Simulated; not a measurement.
# GeSe2 at 2 levels of theory: results, times and hardware

The system is a crystal of composition GeSe2. A relaxation of cell and atoms at the r²SCAN level (9 atoms, 6×6×6 k mesh) needed 6.8 min, on 2 threads of an Intel Xeon at 2.5 GHz (Skylake/Cascade Lake). Every run below took under ten minutes.

Starting cell: 9 atoms, space group P6_422, edges of 6.955, 6.955 and 7.398 Å, angles of 90°, 90° and 120°, 34.43 Å³ per atom. Relaxation of cell and atoms, computed with an electronic-structure code. Settings: plane waves to 500 eV with PAW; a 6×6×6 k mesh; no spin polarisation. r²SCAN took 6.8 min on 2 threads of an Intel Xeon at 2.5 GHz (Skylake/Cascade Lake). Result: relaxed volume 34.75 Å³/atom, gap 0.43 eV.

Starting cell: 9 atoms, space group P6_422, edges of 6.474, 6.474 and 7.099 Å, angles of 90°, 90° and 120°, 28.63 Å³ per atom. Relaxation of cell and atoms, run with an electronic-structure code. Settings: plane waves to 420 eV with PAW; a 6×6×4 k mesh; no spin polarisation. LDA took 2.7 min on 2 threads of a virtual AMD Turin (Zen 5). Result: relaxed volume 33.01 Å³/atom, gap 0.02 eV.

The r²SCAN run was launched with `dft run input.yaml --threads 2 --pin off --max-ram 5120MiB --backend cpu --events-out ev --progress --plain --runs-dir out`.

Each time is the wall time of a single run on a shared host, where other jobs can slow it. The times of the program are those of a development build of December 2026. Gaps are read on the k mesh, which can miss the band edges. Results belong to these settings; their convergence is not shown here.
